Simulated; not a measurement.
Timings for CH7NO3Ti: r²SCAN and PBE0

CH7NO3Ti has 13 atoms, and is taken here as neutral and with spin multiplicity 3, which need not be its ground state. A run at the PBE0/def2-SVPD level (199 basis functions) took 63 s, on 2 threads of an Arm Neoverse V1. Every run below took under five minutes.

Neighbour distances include: Ti–O 1.79 to 1.80 Å, Ti–N 1.87 Å, C–N 1.44 Å, O–H 0.96 Å. Single point, computed with an electronic-structure code. Settings: def2-SVPD (199 functions); unrestricted. PBE0 took 63 s on 2 threads of an Arm Neoverse V1. Result: energy −1171.38484 hartree.

Another geometry was used too. Neighbour distances include: Ti–O 1.80 to 1.81 Å, Ti–N 1.88 Å, C–N 1.45 Å, O–H 0.96 Å. Single point, computed with an electronic-structure code. Settings: def2-SVP (136 functions); unrestricted; no search from other starts. r²SCAN-D4 took 14 s on 2 threads of an Arm Neoverse V1. Result: energy −1171.71290 hartree.

The PBE0/def2-SVPD run was launched with:
    dft run input.yaml --threads 2 --pin off --max-ram 6090MiB --events-out events.jsonl --progress --plain --runs-dir runs

Each time is the wall time of a single run on a shared host, where other jobs can slow it. The program was a development build of December 2026, and later builds may differ in speed. Unless noted, its times include a search for a lower state from other starts. The results hold for the settings shown, and need not be converged.
